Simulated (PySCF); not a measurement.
# CH2B2Br2F2: results and run times by method

CH2B2Br2F2 (SMILES FB(Br)CB(F)Br) has 9 atoms, and is taken here as neutral and with spin multiplicity 1. An NMR calculation at the B3LYP/pcSseg-1 level (177 basis functions) needed 22 s in PySCF, on 1 thread of an Arm Neoverse V2. Every run below took under a minute.

Neighbour distances: B–Br 1.92 Å, B–F 1.32 Å, B–C 1.56 Å, C–H 1.10 Å. NMR calculations, computed with PySCF 2.14.0 (with in-house routines). Settings: pcSseg-1 (177 functions); density fitting. Each run used 1 thread of an Arm Neoverse V2.
- BP86: 24 s; mean C shielding 145.1 ppm, mean H shielding 29.06 ppm, HOMO–LUMO gap 4.78 eV
- KT2: 24 s; mean C shielding 149.9 ppm, mean H shielding 29.05 ppm, HOMO–LUMO gap 4.81 eV
- B3LYP: 22 s; mean C shielding 146.7 ppm, mean H shielding 29.38 ppm, HOMO–LUMO gap 6.50 eV
- BHandHLYP: 21 s; mean C shielding 153.8 ppm, mean H shielding 29.53 ppm, HOMO–LUMO gap 9.16 eV
- PBE0: 22 s; mean C shielding 151.6 ppm, mean H shielding 29.13 ppm, HOMO–LUMO gap 6.95 eV

At the same numerical settings on the same kind of machine, PBE0 took about as long as BP86.

Times are wall-clock times, each measured once on a host shared with other jobs, which makes it rough. Results belong to these settings; their convergence is not shown here.
